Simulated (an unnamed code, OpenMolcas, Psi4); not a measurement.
# How long does CCSD(T) take for InSiH4F?

InSiH4F (SMILES [F][InH][SiH3]) has 7 atoms, and is taken here as neutral and with spin multiplicity 3, which need not be its ground state. A run at the CCSD(T)/def2-SVP level (78 basis functions) needed 61 s in the unnamed code, on 1 thread of an Arm Neoverse V2.

Neighbour distances: In–Si 2.56 Å, In–F 1.97 Å, In–H 1.71 Å, Si–H 1.49 Å. Single points, computed with the unnamed code. Settings: def2-SVP (78 functions); unrestricted; core potential. Hardware for each run: 1 thread of an Arm Neoverse V2.

| Method | Energy (hartree) | Correlation energy (hartree) | Wall time | Notes |
| --- | --- | --- | --- | --- |
| PBE | −581.31057 | – | 11 s |  |
| SVWN5 | −579.41782 | – | 6.0 s |  |
| r²SCAN | −581.56262 | – | 26 s |  |
| HF | −579.58859 | – | 4.8 s |  |
| B3LYP | −581.64571 | – | 14 s |  |
| PBE0 | −581.33274 | – | 14 s |  |
| ωB97M-V | −581.42736 | – | 2.6 min |  |
| B2PLYP | −581.06371 | – | 18 s | 10 frozen orbitals |
| MP2 | −579.95855 | −0.36996 | 7.2 s | 10 frozen orbitals |
| RPA@PBE | −580.20800 | −0.68455 | 19 s | 10 frozen orbitals |
| CCSD(T) | −580.00948 | −0.42089 | 61 s | 10 frozen orbitals |

No ratio to PBE is drawn for the higher levels, because of different settings or searches for a lower state. MP2 gives 88 % of the correlation energy of CCSD(T).

The geometry is the same as above. Single points, computed with Psi4 1.11. Settings: def2-SVP (78 functions); unrestricted; core potential.

| Method | Energy (hartree) | Correlation energy (hartree) | Dipole (D) | Hardware | Notes |
| --- | --- | --- | --- | --- | --- |
| PBE | −581.31055 | – | 3.12 | 1 thread, Intel Xeon Platinum 8259CL (Cascade Lake) |  |
| r²SCAN | −581.56274 | – | 3.54 | 1 thread, Intel Xeon Platinum 8259CL (Cascade Lake) | also forces |
| HF | −579.58859 | – | 5.61 | 1 thread, AMD EPYC 9R45 (Zen 5) | also forces |
| ωB97M-V | −581.42737 | – | 4.29 | 1 thread, Intel Xeon Platinum 8259CL (Cascade Lake) |  |
| DSD-PBEP86 | −580.62431 | – | – | 1 thread, Intel Xeon 6975P-C (Granite Rapids) | 10 frozen orbitals; density fitting for correlation |
| MP2 | −579.95855 | −0.36996 | – | 1 thread, AMD EPYC 9R45 (Zen 5) | 10 frozen orbitals |
| MP3 | −579.98262 | −0.39403 | – | 1 thread, Intel Xeon Platinum 8259CL (Cascade Lake) | 10 frozen orbitals |
| CCSD | −579.99926 | −0.41067 | – | 1 thread, AMD EPYC 9R45 (Zen 5) | 10 frozen orbitals |

MP2 gives 90 % of the correlation energy of CCSD.

The geometry is the same as above. Single points, run with OpenMolcas 26.06. Settings: def2-SVP (78 functions); core potential. Each run used 1 thread of an Arm Neoverse V1.

| Method | Energy (hartree) | Dipole (D) | Notes |
| --- | --- | --- | --- |
| PBE | −581.31056 | 3.12 | unrestricted |
| r²SCAN | −581.56253 | 3.54 | unrestricted |
| HF | −579.58859 | 5.61 | unrestricted |
| B3LYP | −581.64570 | 3.73 | unrestricted |
| CCSD(T) | −580.00944 | – | 10 frozen orbitals; restricted open-shell |

The CCSD(T) (unnamed code) run was launched with `dft run in.yaml --threads 1 --pin off --max-ram 3480MiB --events-out events.jsonl --progress --plain --runs-dir runs`.

Each time is the wall time of a single run on a shared host, where other jobs can slow it. The unnamed code was a development build of December 2026, and later builds may differ in speed. Unless noted, its times include a search for a lower state from other starts. Results belong to these settings; their convergence is not shown here.
